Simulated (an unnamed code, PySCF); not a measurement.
# C3H8Si: results and run times by method

C3H8Si (SMILES CC=C[SiH3]) has 12 atoms, and is taken here as neutral and with spin multiplicity 1. A run at the CCSD(T)/def2-SVP level (100 basis functions) took 13 s in the unnamed code, on 2 threads of an AMD EPYC (Zen 3).

Neighbour distances: Si–C 1.87 Å, C–C 1.35 to 1.50 Å, Si–H 1.51 Å, C–H 1.11 Å. Single points, run with the unnamed code. Each run used 2 threads of an AMD EPYC (Zen 3).

| Method | Basis | Energy (hartree) | Correlation energy (hartree) | Wall time | Notes |
| --- | --- | --- | --- | --- | --- |
| MP2 | def2-TZVPP (247 functions) | −407.85753 | −0.63177 | 13 s | 8 frozen orbitals |
| CCSD(T) | def2-SVP (100 functions) | −407.59017 | −0.59516 | 13 s | 8 frozen orbitals |

No ratio is drawn from the two times, since the runs differ in settings.

Another geometry was used too. Neighbour distances: Si–C 1.86 Å, C–C 1.34 to 1.49 Å, Si–H 1.50 Å, C–H 1.10 Å. NMR calculation, run with PySCF 2.14.0 (with in-house routines). Settings: pcSseg-1 (115 functions); density fitting; continuum solvent, chloroform; WP04. Result: mean C shielding 69.2 ppm, mean H shielding 28.07 ppm, HOMO–LUMO gap 6.35 eV.

Another geometry was used too. Neighbour distances: Si–C 1.88 Å, C–C 1.33 to 1.49 Å, Si–H 1.46 to 1.47 Å, C–H 1.08 to 1.09 Å. Single point, computed with the unnamed code. Settings: def2-SVP (100 functions); no search from other starts. r²SCAN-D4 took 3.3 s on 2 threads of an AMD EPYC (Zen 3). Result: energy −408.31037 hartree.

The CCSD(T)/def2-SVP run was launched with `dft run input.yaml --threads 2 --pin off --max-ram 4350MiB --events-out events.jsonl --progress --plain --runs-dir runs`.

Each time is the wall time of a single run on a shared host, where other jobs can slow it. The times of the unnamed code are those of a development build of December 2026. Unless noted, its times include a search for a lower state from other starts. The results hold for the settings shown, and need not be converged.
